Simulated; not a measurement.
# What HF and r²SCAN cost for GaGeNH3

GaGeNH3 has 6 atoms, and is taken here as neutral and with spin multiplicity 2. A run at the r²SCAN-D4/def2-SVP level (93 basis functions) took 2.6 s, on 1 thread of an Intel Xeon 6975P-C (Granite Rapids).

Neighbour distances: Ge–N 1.71 Å, Ga–N 1.87 Å, Ge–H 1.72 Å. No bond of normal length joins GaGeNH, H and H, which come within 0.81 Å. Single points, run with an electronic-structure code. Settings: unrestricted. Hardware for each run: 1 thread of an Intel Xeon 6975P-C (Granite Rapids).

| Method | Basis | Energy (hartree) | Wall time | Notes |
| --- | --- | --- | --- | --- |
| r²SCAN-D4 | def2-SVP (93 functions) | −4057.72780 | 2.6 s | no search from other starts |
| HF | STO-3G (44 functions) | −4008.12646 | 9.6 s |  |

No ratio is drawn from the two times, since the runs differ in settings. ⟨S²⟩ of the unrestricted determinant reaches 1.65, against 0.75 for a pure spin state.

The r²SCAN-D4/def2-SVP run was launched with `dft run input.yaml --threads 1 --pin off --max-ram 2610MiB --events-out events.jsonl --progress --plain --runs-dir runs`.

Times are wall-clock times, each measured once on a shared host, where other jobs can slow it. The program was a development build of December 2026, and later builds may differ in speed. Unless noted, its times include a search for a lower state from other starts. The results hold for the settings shown, and need not be converged.
